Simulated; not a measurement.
# C2H7ClFHfNS: results and run times by method

C2H7ClFHfNS has 14 atoms, and is taken here as neutral and with spin multiplicity 1. A run at the CCSD(T)/def2-TZVPP level (362 basis functions) finished in 11 s, on one NVIDIA H100 GPU and 2 threads of an AMD EPYC 7R13 (Zen 3).

Neighbour distances include: Hf–Cl 2.36 Å, Hf–S 2.46 Å, Hf–F 1.90 Å, Hf–N 1.99 Å. Single points, run with an electronic-structure code. Settings: core potential. Each one ran with one NVIDIA H100 GPU and 2 threads of an AMD EPYC 7R13 (Zen 3).

| Method | Basis | Energy (hartree) | Correlation energy (hartree) | HOMO–LUMO gap (eV) | Dipole (D) | Wall time | Notes |
| --- | --- | --- | --- | --- | --- | --- | --- |
| LDA | def2-TZVPP (362 functions) | −1137.00912 | – | 4.00 | – | 2.9 s |  |
| BLYP-D4 | def2-TZVPP (362 functions) | −1141.74490 | – | 4.11 | – | 3.0 s |  |
| B97M-V | def2-TZVPP (362 functions) | −1141.56510 | – | 4.62 | – | 4.1 s |  |
| r²SCAN-D4 | def2-TZVPP (362 functions) | −1141.66976 | – | 4.53 | 3.85 | 4.2 s | also forces |
| HSE06-D4 | def2-TZVPP (362 functions) | −1141.23809 | – | 5.43 | – | 3.1 s |  |
| PBE0-D4 | def2-TZVPP (362 functions) | −1141.26678 | – | 6.20 | – | 2.5 s |  |
| ωB97X-V | def2-TZVPP (362 functions) | −1141.59141 | – | 10.67 | – | 4.0 s |  |
| B2PLYP | def2-TZVPP (362 functions) | −1141.28753 | – | – | – | 4.1 s | 14 frozen orbitals |
| MP2 | def2-QZVPP (659 functions) | −1140.27957 | −1.65001 | – | – | 4.5 s | 14 frozen orbitals |
| RPA@PBE | def2-TZVPP (362 functions) | −1140.88111 | −2.38751 | – | – | 3.9 s | 14 frozen orbitals |
| CCSD(T) | def2-TZVPP (362 functions) | −1140.21578 | −1.62167 | – | – | 11 s | 14 frozen orbitals |

No ratio to LDA/def2-TZVPP is drawn for the higher levels, because of different settings or a GPU on a shared host.

The CCSD(T)/def2-TZVPP run was launched with `dft run in.yaml --threads 2 --pin off --events-out ev --progress --plain --max-ram 22528MiB --backend cuda --devices 0, --max-vram 18GiB`.

Times are wall-clock times, each measured once on a host shared with other jobs, which makes it rough. Other jobs may have used the GPU too. The times of the program are those of a development build of December 2026. Unless noted, its times include a search for a lower state from other starts. Results belong to these settings; their convergence is not shown here.
